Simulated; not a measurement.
# Au3SbS3 at 2 levels of theory: results, times and hardware

The system is a crystal of composition Au3SbS3. A run at the r²SCAN level (7 atoms, 6×6×6 k mesh) took 59 s, on 1 thread of an Arm Neoverse V1. Every run below took under a minute.

Cell: 7 atoms, space group P4mm, edges of 5.101, 5.101 and 5.592 Å, angles of 90°, 20.79 Å³ per atom. Single points with forces and stress, computed with an electronic-structure code. Settings: no spin polarisation. Each one ran with 1 thread of an Arm Neoverse V1.

| Method | Basis | k mesh | Gap (eV) | Pressure (GPa) | Largest force (eV/Å) | Wall time |
| --- | --- | --- | --- | --- | --- | --- |
| PBE | PAW, 420 eV | 4×4×4 | none | 0.0 | 0.147 | 12 s |
| r²SCAN | PAW, 500 eV | 6×6×6 | none | −1.8 | 0.099 | 59 s |

No cost ratio is given, since the runs differ in settings.

The r²SCAN run was launched with `dft run input.yaml --threads 1 --pin off --max-ram 2560MiB --backend cpu --events-out ev --progress --plain --runs-dir out`.

Each time is the wall time of a single run on a host shared with other jobs, which makes it rough. The times of the program are those of a development build of December 2026. The results hold for the settings shown, and need not be converged.
